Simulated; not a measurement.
# VZn16Sn15P32 at 2 levels of theory: results, times and hardware

The system is a supercell of composition VZn16Sn15P32 with a charge of +1 per cell. A run at the HSE06 level (64 atoms, 1×1×1 shifted k mesh) took 29 s, on one NVIDIA GB200 GPU and 8 threads of an Arm Neoverse V2. Every run below took under a minute.

Cell: 64 atoms, edges of 11.244, 11.244 and 11.281 Å, angles of 90°, 22.28 Å³ per atom. Single point with forces, populations and analysis of states, run with an electronic-structure code. Settings: plane waves to 420 eV with PAW; a 1×1×1 shifted k mesh; no spin polarisation; symmetry off. HSE06 took 29 s on one NVIDIA GB200 GPU and 8 threads of an Arm Neoverse V2. Result: gap 1.14 eV, largest force 0.414 eV/Å.

Starting cell: 64 atoms, edges of 11.244, 11.244 and 11.281 Å, angles of 90°, 22.28 Å³ per atom. Its atoms' positions may differ from those above. Relaxation of the atoms, run with an electronic-structure code. Further output: populations. Settings: plane waves to 420 eV with PAW; a 1×1×1 shifted k mesh; no spin polarisation; symmetry off. PBEsol took 5.5 s on one NVIDIA GB200 GPU and 8 threads of an Arm Neoverse V2. Result: gap 0.46 eV.

The HSE06 run was launched with `dft run in.yaml --threads 8 --pin off --max-ram 118750MiB --runs-dir r --events-out ev --progress --plain --backend cuda --devices 0, --max-vram 170GiB`.

Times are wall-clock times, each measured once on a host shared with other jobs, which makes it rough. Other jobs may have used the GPU too. The program was a development build of December 2026, and later builds may differ in speed. Gaps lie between the cell's highest filled and lowest empty level on the k mesh. Results belong to these settings; their convergence is not shown here.
